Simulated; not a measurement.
GaBSiH5I: results and run times by method

GaBSiH5I has 9 atoms, and is taken here as neutral and with spin multiplicity 1. A run at the CCSD(T)/def2-TZVPP level (241 basis functions) needed 4.0 min, on 4 threads of an Arm Neoverse V2.

Neighbour distances include: Si–I 2.51 Å, B–I 2.59 Å, Ga–B 2.07 Å, B–Si 1.95 Å. Single points, run with an electronic-structure code. Settings: core potential. Hardware for each run: 4 threads of an Arm Neoverse V2.

Method        Basis                       Energy (hartree)  Correlation energy (hartree)  HOMO–LUMO gap (eV)  Dipole (D)  Wall time  Notes
LDA           def2-TZVPP (241 functions)  −2534.98455       –                             3.42                –           1.4 s
BLYP-D4       def2-TZVPP (241 functions)  −2539.91555       –                             3.51                –           2.7 s
B97M-V        def2-TZVPP (241 functions)  −2539.46995       –                             4.00                –           12 s
r²SCAN-D4     def2-TZVPP (241 functions)  −2539.97406       –                             4.01                1.67        5.5 s      also forces
CAM-B3LYP-D4  def2-TZVPP (241 functions)  −2540.02010       –                             7.64                –           5.0 s
HSE06-D4      def2-TZVPP (241 functions)  −2539.50797       –                             4.66                –           4.3 s
PBE0-D4       def2-TZVPP (241 functions)  −2539.51949       –                             5.42                –           4.0 s
PBE-QIDH      def2-TZVPP (241 functions)  −2538.93027       –                             –                   –           8.0 s      19 frozen orbitals
MP2           def2-QZVPP (448 functions)  −2537.88360       −1.39978                      –                   –           25 s       19 frozen orbitals
RPA@PBE       def2-TZVPP (241 functions)  −2537.80127       −1.43790                      –                   –           6.5 s      19 frozen orbitals
CCSD(T)       def2-TZVPP (241 functions)  −2537.43169       −0.99943                      –                   –           4.0 min    19 frozen orbitals

At the same numerical settings on the same kind of machine, PBE-QIDH/def2-TZVPP took about 5.7 times as long as LDA/def2-TZVPP, RPA@PBE/def2-TZVPP about 4.7 times and CCSD(T)/def2-TZVPP about 170 times. No ratio to LDA/def2-TZVPP is drawn for r²SCAN-D4/def2-TZVPP or MP2/def2-QZVPP, since the runs differ in settings.

The CCSD(T)/def2-TZVPP run was launched with:
    dft run in.yaml --threads 4 --pin off --events-out ev --progress --plain --max-ram 10444MiB

Times are wall-clock times, each measured once on a shared host, where other jobs can slow it. The times of the program are those of a development build of December 2026. Unless noted, its times include a search for a lower state from other starts. Results belong to these settings; their convergence is not shown here.
